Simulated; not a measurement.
# What r²SCAN and CCSD(T) cost for C6H6N2

C6H6N2 (SMILES C#Cc1n[nH]cc1C) has 14 atoms, and is taken here as neutral and with spin multiplicity 1. A run at the CCSD(T)/def2-SVP level (142 basis functions) finished in 92 s, on 2 threads of an Intel Xeon at 2.5 GHz (Skylake/Cascade Lake). Every run below took under five minutes.

Neighbour distances include: N–N 1.32 Å, C–N 1.34 to 1.36 Å, C–C 1.21 to 1.49 Å, N–H 1.01 Å. Single points, run with an electronic-structure code. Each one ran with 2 threads of an Intel Xeon at 2.5 GHz (Skylake/Cascade Lake).
- MP2 (def2-TZVPP, 332 functions; 8 frozen orbitals): 47 s; energy −340.98209 hartree, correlation energy −1.35076 hartree
- CCSD(T) (def2-SVP, 142 functions; 8 frozen orbitals): 92 s; energy −340.45055 hartree, correlation energy −1.19825 hartree

No ratio is drawn from the two times, since the runs differ in settings.

Another geometry was used too. Neighbour distances include: N–N 1.33 Å, C–N 1.33 to 1.35 Å, C–C 1.20 to 1.49 Å, N–H 1.01 Å. Single point, computed with an electronic-structure code. Settings: def2-SVP (142 functions); no search from other starts. r²SCAN-D4 took 5.7 s on 2 threads of an Intel Xeon at 2.5 GHz (Skylake/Cascade Lake). Result: energy −341.21859 hartree, HOMO–LUMO gap 4.95 eV.

The CCSD(T)/def2-SVP run was launched with `dft run input.yaml --threads 2 --pin off --max-ram 5220MiB --events-out events.jsonl --progress --plain --runs-dir runs`.

Each time is the wall time of a single run on a host shared with other jobs, which makes it rough. The program was a development build of December 2026, and later builds may differ in speed. Unless noted, its times include a search for a lower state from other starts. The results hold for the settings shown, and need not be converged.
